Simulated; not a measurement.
# What PBE and PBE0 cost for Mo2Si5

Mo2Si5 has 7 atoms, and is taken here as neutral and with spin multiplicity 3, which need not be its ground state. A run at the PBE0-D4/def2-TZVP level (265 basis functions) took 73 s, on 4 threads of an Arm Neoverse N1. Every run below took under five minutes.

Neighbour distances: Mo–Mo 2.25 Å, Mo–Si 2.37 to 2.95 Å, Si–Si 2.31 to 2.64 Å. Single points, run with an electronic-structure code. Settings: def2-TZVP (265 functions); unrestricted; no search from other starts; core potential. Each run used 4 threads of an Arm Neoverse N1.

| Method | Energy (hartree) | Wall time | Notes |
| --- | --- | --- | --- |
| PBE-D4 | −1583.30941 | 26 s | started from an earlier run |
| r²SCAN-D4 | −1583.86627 | 71 s | started from an earlier run |
| PBE0-D4 | −1583.29541 | 73 s |  |

No ratio to PBE-D4 is drawn for r²SCAN-D4 or PBE0-D4, because of different settings or a start from an earlier run.

The PBE0-D4 run was launched with `dft run in.yaml --threads 4 --pin off --events-out ev --progress --plain --max-ram 8704MiB`.

Times are wall-clock times, each measured once on a shared host, where other jobs can slow it. The program was a development build of December 2026, and later builds may differ in speed. Results belong to these settings; their convergence is not shown here.
